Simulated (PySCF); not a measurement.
# C4H8O3S at 2 levels of theory: results, times and hardware

C4H8O3S (SMILES C=CCOS(C)(=O)=O) has 16 atoms, and is taken here as neutral and with spin multiplicity 1. An NMR calculation at the PBE0/IGLO-II level (237 basis functions) took 35 s in PySCF, on 1 thread of an Arm Neoverse V1. Every run below took under a minute.

Neighbour distances include: S–O 1.42 to 1.60 Å, C–S 1.80 Å, C–O 1.42 Å, C–C 1.32 to 1.50 Å. NMR calculations, computed with PySCF 2.14.0 (with in-house routines). Settings: density fitting. Each run used 1 thread of an Arm Neoverse V1.

| Method | Basis | Mean C shielding (ppm) | Mean H shielding (ppm) | HOMO–LUMO gap (eV) | Wall time |
| --- | --- | --- | --- | --- | --- |
| PBE0 | IGLO-II (237 functions) | 93.5 | 27.71 | 7.86 | 35 s |
| mPW1PW91 | ANO-RCC-VDZP (156 functions) | 97.4 | 27.46 | 7.90 | 41 s |

No cost ratio is given, since the runs differ in settings.

Times are wall-clock times, each measured once on a host shared with other jobs, which makes it rough. Results belong to these settings; their convergence is not shown here.
